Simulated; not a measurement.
# CHSiZn: results and run times by method

CHSiZn has 4 atoms, and is taken here with a charge of +1 and with spin multiplicity 1. A run at the r²SCAN-D4/def2-SVP level (68 basis functions) finished in 1.5 s, on 1 thread of an Arm Neoverse V2. Every run below took under ten seconds.

Neighbour distances: Zn–C 1.97 Å, Si–C 1.74 Å, Si–H 1.46 Å. Single points, computed with an electronic-structure code. Hardware for each run: 1 thread of an Arm Neoverse V2.

| Method | Basis | Energy (hartree) | Wall time | Notes |
| --- | --- | --- | --- | --- |
| r²SCAN-D4 | def2-SVP (68 functions) | −2106.68916 | 1.5 s | no search from other starts |
| HF | STO-3G (33 functions) | −2080.52869 | 0.68 s |  |

No ratio is drawn from the two times, since the runs differ in settings.

The r²SCAN-D4/def2-SVP run was launched with `dft run input.yaml --threads 1 --pin off --max-ram 2610MiB --events-out events.jsonl --progress --plain --runs-dir runs`.

Times are wall-clock times, each measured once on a shared host, where other jobs can slow it. The times of the program are those of a development build of December 2026. Unless noted, its times include a search for a lower state from other starts. The results hold for the settings shown, and need not be converged.
